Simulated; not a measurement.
# CH4NNaSi at 2 levels of theory: results, times and hardware

CH4NNaSi has 8 atoms, and is taken here as neutral and with spin multiplicity 1. A run at the CCSD(T)/def2-TZVP level (155 basis functions) needed 33 s, on 2 threads of an Arm Neoverse V1. Every run below took under a minute.

Neighbour distances include: Na–Si 2.77 Å, Si–N 1.87 Å, Si–C 1.78 Å, Na–N 2.35 Å. Single points, run with an electronic-structure code. Each one ran with 2 threads of an Arm Neoverse V1.
- PBE0 (def2-TZVPD, 188 functions; also forces): 5.7 s; energy −546.75690 hartree, HOMO–LUMO gap 3.90 eV, dipole 6.90 D
- CCSD(T) (def2-TZVP, 155 functions; 8 frozen orbitals): 33 s; energy −546.19089 hartree, correlation energy −0.72826 hartree

No ratio is drawn from the two times, since the runs differ in settings.

The CCSD(T)/def2-TZVP run was launched with `dft run input.yaml --threads 2 --pin off --max-ram 4350MiB --events-out events.jsonl --progress --plain --runs-dir runs`.

Each time is the wall time of a single run on a host shared with other jobs, which makes it rough. The program was a development build of December 2026, and later builds may differ in speed. Unless noted, its times include a search for a lower state from other starts. The results hold for the settings shown, and need not be converged.
